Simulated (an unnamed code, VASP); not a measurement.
# Timings for NiTe: revPBE and r²SCAN

The system is a crystal of composition NiTe. A relaxation of cell and atoms at the r²SCAN+U level (2 atoms, 6×6×6 k mesh) took 35 s in the unnamed code, on 1 thread of an Arm Neoverse V2.

Starting cell: 2 atoms, space group Fm-3m, edges of 3.684 Å, angles of 60°, 17.68 Å³ per atom. Relaxation of cell and atoms, run with the unnamed code. Further output: populations. Settings: plane waves to 500 eV with PAW; a 6×6×6 k mesh; spin-polarised. r²SCAN+U (U = 6.2 eV on Ni) took 35 s on 1 thread of an Arm Neoverse V2. Result: relaxed volume 22.82 Å³/atom, no gap, net moment 1.97 μB.

Another cell: 2 atoms, space group Fm-3m, edges of 3.777 Å, angles of 60°, 19.05 Å³ per atom. Single point with populations, run with VASP 6.6.1. Settings: plane waves to 600 eV with PAW (Ni, Te); a 6×6×6 k mesh; spin-polarised; revPBE+U (U = 2.58 eV on Ni). Result: no gap, pressure −0.9 GPa.

The r²SCAN+U run was launched with `dft run input.yaml --threads 1 --pin off --max-ram 2560MiB --backend cpu --events-out ev --progress --plain --runs-dir out`.

Times are wall-clock times, each measured once on a host shared with other jobs, which makes it rough. The unnamed code was a development build of December 2026, and later builds may differ in speed. With spin, its times can include a search for a lower state. Some runs may not have reached the lowest state. Results belong to these settings; their convergence is not shown here.
